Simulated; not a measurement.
# AlGeSiH5F: results and run times by method

AlGeSiH5F (SMILES [F][Al+][GeH2][SiH3]) has 9 atoms, and is taken here with a charge of +1 and with spin multiplicity 3, which need not be its ground state. A run at the PBE0/def2-TZVPD level (225 basis functions) finished in 21 s, on 2 threads of an Intel Xeon 6975P-C (Granite Rapids).

Neighbour distances include: Ge–Si 2.42 Å, Al–Ge 2.52 Å, Al–F 1.63 Å, Ge–H 1.54 Å. Single point, computed with an electronic-structure code. Settings: def2-TZVPD (225 functions); unrestricted. PBE0 took 21 s on 2 threads of an Intel Xeon 6975P-C (Granite Rapids). Result: energy −2710.88232 hartree.

Another geometry was used too. Neighbour distances include: Ge–Si 2.50 Å, Al–Ge 2.43 Å, Al–F 1.63 Å, Ge–H 1.54 Å. Single point, computed with an electronic-structure code. Settings: def2-SVP (107 functions); unrestricted; no search from other starts. r²SCAN-D4 took 2.7 s on 2 threads of an Intel Xeon 6975P-C (Granite Rapids). Result: energy −2710.79607 hartree.

The PBE0/def2-TZVPD run was launched with `dft run input.yaml --threads 2 --pin off --max-ram 4350MiB --events-out events.jsonl --progress --plain --runs-dir runs`.

Times are wall-clock times, each measured once on a shared host, where other jobs can slow it. The program was a development build of December 2026, and later builds may differ in speed. Unless noted, its times include a search for a lower state from other starts. Results belong to these settings; their convergence is not shown here.
